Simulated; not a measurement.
# Timings for Si11N15F: PBE, HSE06 and more

The system is a supercell of composition Si11N15F with a charge of −1 per cell. A run at the HSE06 level (27 atoms, 1×1×1 shifted k mesh) took 21 s, on 8 threads of an Intel Xeon Platinum 8488C (Sapphire Rapids), building on an earlier run.

Cell: 27 atoms, edges of 7.663, 7.663 and 5.852 Å, angles of 90°, 90° and 120°, 11.02 Å³ per atom. Single points with forces, computed with an electronic-structure code. Settings: a 1×1×1 shifted k mesh; spin-polarised; total moment held. Hardware for each run: 8 threads of an Intel Xeon Platinum 8488C (Sapphire Rapids).

| Method | Basis | Gap (eV) | Largest force (eV/Å) | Net moment (μB) | Wall time | Notes |
| --- | --- | --- | --- | --- | --- | --- |
| PBE | PAW (an earlier set), 550 eV | 0.84 | 0.036 | 1.00 | 3.3 s |  |
| r²SCAN | PAW (an earlier set), 500 eV | 1.19 | 0.440 | 1.00 | 5.9 s |  |
| HSE06 | PAW (an earlier set), 420 eV | 2.14 | 0.534 | 1.00 | 21 s | started from an earlier run; also populations, field gradients and analysis of states |

No ratio to PBE is drawn for r²SCAN or HSE06, since the runs differ in settings. At one k point in this cell, the results of HSE06 may be off.

The HSE06 run was launched with `dft run input.yaml --threads 8 --pin off --max-ram 18841MiB --backend cpu --events-out ev --progress --plain --runs-dir out`.

Each time is the wall time of a single run on a shared host, where other jobs can slow it. The times of the program are those of a development build of December 2026. With spin, its times can include a search for a lower state. Gaps lie between the cell's highest filled and lowest empty level on the k mesh. The 1×1×1 mesh is coarse, and a denser one would cost more. Results belong to these settings; their convergence is not shown here.
